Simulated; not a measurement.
# Nb3H3Se9: results and run times by method

Nb3H3Se9 has 15 atoms, and is taken here with a charge of −1 and with spin multiplicity 2. A run at the PBE-QIDH/def2-TZVP level (570 basis functions) took 25 s, on one NVIDIA H100 GPU and 2 threads of an AMD EPYC 7R13 (Zen 3), building on an earlier run. Every run below took under a minute.

Neighbour distances: Nb–Nb 2.87 to 3.34 Å, Nb–Se 2.46 to 2.82 Å, Se–Se 2.44 Å, Se–H 1.49 to 1.50 Å. Single points, run with an electronic-structure code. Settings: def2-TZVP (570 functions); unrestricted; no search from other starts; density fitting; core potential. Each one ran with one NVIDIA H100 GPU and 2 threads of an AMD EPYC 7R13 (Zen 3).

| Method | Energy (hartree) | Wall time | Notes |
| --- | --- | --- | --- |
| BLYP-D4 | −21787.77287 | 16 s | started from an earlier run |
| PBE-D4 | −21784.36375 | 14 s | started from an earlier run |
| r²SCAN-D4 | −21787.48543 | 18 s | started from an earlier run |
| PBE0-D4 | −21784.90161 | 27 s |  |
| r²SCAN0-D4 | −21787.24438 | 23 s | started from an earlier run |
| PBE-QIDH | −21781.79872 | 25 s | 81 frozen orbitals; started from an earlier run |

No ratio to PBE-D4 is drawn for the higher levels, because of different settings or a start from an earlier run. ⟨S²⟩ of the unrestricted determinant reaches 1.06, against 0.75 for a pure spin state.

The PBE-QIDH run was launched with `dft run in.yaml --threads 2 --pin off --events-out ev --progress --plain --max-ram 32768MiB --backend cuda --devices 0, --max-vram 18GiB`.

Each time is the wall time of a single run on a host shared with other jobs, which makes it rough. Other jobs may have used the GPU too. The program was a development build of December 2026, and later builds may differ in speed. Results belong to these settings; their convergence is not shown here.
